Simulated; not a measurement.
The cost of calculations on K2S2

K2S2 has 4 atoms, and is taken here as neutral and with spin multiplicity 1. A run at the PBE0-D4/def2-TZVPD level (164 basis functions) took 3.1 s, on 4 threads of an Arm Neoverse V1, building on an earlier run. Every run below took under ten seconds.

Neighbour distances: K–K 4.35 Å, K–S 2.94 Å, S–S 2.16 Å. Single points, computed with an electronic-structure code. Settings: def2-TZVPD (164 functions); no search from other starts; started from an earlier run. Each one ran with 4 threads of an Arm Neoverse V1.

Method     Energy (hartree)  HOMO–LUMO gap (eV)  Wall time
PBE-D4     −1995.58806       0.87                2.3 s
r²SCAN-D4  −1996.23665       1.54                5.5 s
PBE0-D4    −1995.74496       2.29                3.1 s

No ratio to PBE-D4 is drawn for r²SCAN-D4 or PBE0-D4, because of a start from an earlier run.

The PBE0-D4 run was launched with:
    dft run in.yaml --threads 4 --pin off --events-out ev --progress --plain --max-ram 3916MiB

Each time is the wall time of a single run on a host shared with other jobs, which makes it rough. The program was a development build of December 2026, and later builds may differ in speed. Results belong to these settings; their convergence is not shown here.
